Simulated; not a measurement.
# B2H2Cl: results and run times by method

B2H2Cl has 5 atoms, and is taken here as neutral and with spin multiplicity 2. A run at the CCSD(T)/def2-TZVPP level (132 basis functions) needed 37 s, on 2 threads of an Arm Neoverse V1. Every run below took under a minute.

Neighbour distances: B–Cl 1.89 Å, B–B 1.54 Å, Cl–H 1.32 Å, B–H 1.18 Å. Single points, computed with an electronic-structure code. Settings: def2-TZVPP (132 functions); unrestricted. Hardware for each run: 2 threads of an Arm Neoverse V1.

| Method | Energy (hartree) | Correlation energy (hartree) | Wall time | Notes |
| --- | --- | --- | --- | --- |
| PBE-D4 | −510.63680 | – | 4.5 s |  |
| r²SCAN-D4 | −510.84159 | – | 12 s |  |
| B3LYP-D4 | −510.93399 | – | 5.5 s |  |
| PBE0-D4 | −510.68114 | – | 4.3 s |  |
| ωB97M-V | −510.84518 | – | 20 s |  |
| CCSD(T) | −510.27100 | −0.43055 | 37 s | 7 frozen orbitals |

No ratio to PBE-D4 is drawn for the higher levels, because of different settings or searches for a lower state. ⟨S²⟩ of the unrestricted determinant reaches 1.00, against 0.75 for a pure spin state.

The CCSD(T) run was launched with `dft run in.yaml --threads 2 --pin off --events-out ev --progress --plain --max-ram 4352MiB`.

Each time is the wall time of a single run on a shared host, where other jobs can slow it. The program was a development build of December 2026, and later builds may differ in speed. Unless noted, its times include a search for a lower state from other starts. The results hold for the settings shown, and need not be converged.
